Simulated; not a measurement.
Timings for PH3SO: BLYP, CCSD(T) and more

PH3SO (SMILES OPS) has 6 atoms, and is taken here as neutral and with spin multiplicity 1. A run at the CCSD(T)/def2-TZVPP level (157 basis functions) needed 18 s, on 2 threads of an Arm Neoverse V2. Every run below took under a minute.

Neighbour distances include: P–S 2.11 Å, P–O 1.65 Å, S–H 1.34 Å, P–H 1.42 Å. Single points, computed with an electronic-structure code. Hardware for each run: 2 threads of an Arm Neoverse V2.

Method     Basis                       Energy (hartree)  Correlation energy (hartree)  HOMO–LUMO gap (eV)  Dipole (D)  Wall time  Notes
BLYP-D4    def2-TZVPP (157 functions)  −816.65346        –                             4.76                –           1.4 s
revPBE-D4  def2-TZVPP (157 functions)  −816.51337        –                             4.85                –           1.3 s
B97M-V     def2-TZVPP (157 functions)  −816.44611        –                             5.35                –           6.5 s
r²SCAN-D4  def2-TZVPP (157 functions)  −816.57074        –                             5.36                1.71        3.5 s      also forces
HSE06-D4   def2-TZVPP (157 functions)  −816.29728        –                             6.10                –           2.4 s
PBE0-D4    def2-TZVPP (157 functions)  −816.31511        –                             6.88                –           1.9 s
ωB97X-V    def2-TZVPP (157 functions)  −816.51747        –                             11.22               –           4.8 s
PBE-QIDH   def2-TZVPP (157 functions)  −816.12820        –                             –                   –           3.4 s      11 frozen orbitals
MP2        def2-QZVPP (287 functions)  −815.61301        −0.62224                      –                   –           8.5 s      11 frozen orbitals
RPA@PBE    def2-TZVPP (157 functions)  −815.86918        −0.94902                      –                   –           3.0 s      11 frozen orbitals
CCSD(T)    def2-TZVPP (157 functions)  −815.59852        −0.63357                      –                   –           18 s       11 frozen orbitals

At the same numerical settings on the same kind of machine, PBE-QIDH/def2-TZVPP took about 2.5 times as long as BLYP-D4/def2-TZVPP, RPA@PBE/def2-TZVPP about 2.2 times and CCSD(T)/def2-TZVPP about 13 times. No ratio to BLYP-D4/def2-TZVPP is drawn for r²SCAN-D4/def2-TZVPP or MP2/def2-QZVPP, since the runs differ in settings.

The CCSD(T)/def2-TZVPP run was launched with:
    dft run in.yaml --threads 2 --pin off --events-out ev --progress --plain --max-ram 4352MiB

Times are wall-clock times, each measured once on a host shared with other jobs, which makes it rough. The times of the program are those of a development build of December 2026. Unless noted, its times include a search for a lower state from other starts. The results hold for the settings shown, and need not be converged.
